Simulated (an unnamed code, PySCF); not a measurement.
# C5H6GaN at 3 levels of theory: results, times and hardware

C5H6GaN has 13 atoms, and is taken here as neutral and with spin multiplicity 1.

Neighbour distances include: Ga–N 2.27 Å, Ga–C 1.95 to 2.41 Å, C–N 1.16 Å, C–C 1.21 to 1.57 Å. Single points, computed with the unnamed code. Each run used 4 threads of an Arm Neoverse V1.

| Method | Basis | Energy (hartree) | Wall time | Notes |
| --- | --- | --- | --- | --- |
| r²SCAN-D4 | def2-SVP (146 functions) | −2173.05465 | 2.2 s | no search from other starts |
| HF | STO-3G (54 functions) | −2145.03005 | 0.28 s |  |

No ratio is drawn from the two times, since the runs differ in settings.

Another geometry was used too. Neighbour distances include: Ga–N 2.27 Å, Ga–C 1.95 to 2.40 Å, C–N 1.16 Å, C–C 1.21 to 1.56 Å. NMR calculation with field gradients and fields on a grid, computed with PySCF 2.14.0 (with in-house routines). Settings: pcSseg-1 (173 functions); density fitting; PBE0. Result: mean C shielding 114.0 ppm, mean H shielding 29.14 ppm, HOMO–LUMO gap 6.48 eV.

The r²SCAN-D4/def2-SVP run was launched with `dft run input.yaml --threads 4 --pin off --max-ram 7830MiB --events-out events.jsonl --progress --plain --runs-dir runs`.

Each time is the wall time of a single run on a shared host, where other jobs can slow it. The times of the unnamed code are those of a development build of December 2026. Unless noted, its times include a search for a lower state from other starts. The results hold for the settings shown, and need not be converged.
